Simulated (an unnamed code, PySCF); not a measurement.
How long does CCSD(T) take for C3H6S2?

C3H6S2 (SMILES C1CSSC1) has 11 atoms, and is taken here as neutral and with spin multiplicity 1. A run at the CCSD(T)/def2-SVP level (108 basis functions) needed 44 s in the unnamed code, on 1 thread of an Intel Xeon Platinum 8175M (Skylake).

Neighbour distances: S–S 2.05 Å, C–S 1.81 Å, C–C 1.54 Å, C–H 1.09 Å. Single points, run with the unnamed code. Settings: def2-SVP (108 functions). Each run used 1 thread of an Intel Xeon Platinum 8175M (Skylake).

Method   Energy (hartree)  Correlation energy (hartree)  HOMO–LUMO gap (eV)  Wall time  Notes
PBE      −913.46798        –                             3.53                12 s
SVWN5    −910.14242        –                             3.44                8.1 s
r²SCAN   −913.84665        –                             3.92                19 s
HF       −911.80833        –                             12.65               6.6 s
B3LYP    −914.00254        –                             5.34                14 s
BHLYP    −913.88725        –                             8.06                17 s
PBE0     −913.55657        –                             5.76                15 s
B2PLYP   −913.54631        –                             –                   22 s       13 frozen orbitals
MP2      −912.48746        −0.67913                      –                   7.8 s      13 frozen orbitals
CCSD(T)  −912.57035        −0.76203                      –                   44 s       13 frozen orbitals

On like hardware and at like settings, r²SCAN took about 1.6 times as long as PBE, PBE0 about 1.3 times and MP2 about 0.67 times. A ratio under one can come from fewer iterations or a quieter host. No ratio to PBE is drawn for B2PLYP or CCSD(T), since the runs differ in settings. MP2 gives 89 % of the correlation energy of CCSD(T).

Another geometry was used too. Neighbour distances: S–S 2.14 Å, C–S 1.82 to 1.83 Å, C–C 1.52 Å, C–H 1.10 Å. Single points, computed with PySCF 2.14.0 (with in-house routines). Settings: def2-TZVP (203 functions); density fitting.

Method       Energy (hartree)  HOMO–LUMO gap (eV)  Dipole (D)
PBE-D3(BJ)   −913.89318        2.63                3.09
TPSS-D3(BJ)  −914.46792        2.88                3.14
HF           −912.21772        11.34               3.33
PBE0-D3(BJ)  −913.97393        4.80                3.17

No ratio to PBE-D3(BJ) is drawn for TPSS-D3(BJ) or PBE0-D3(BJ), because of different hardware or settings or possibly different loads on the hosts.

The CCSD(T)/def2-SVP run was launched with:
    dft run job.yaml --threads 1 --pin off --max-ram 3480MiB --events-out events.jsonl --progress --plain --runs-dir runs

Each time is the wall time of a single run on a shared host, where other jobs can slow it. The unnamed code was a development build of December 2026, and later builds may differ in speed. Unless noted, its times include a search for a lower state from other starts. Results belong to these settings; their convergence is not shown here.
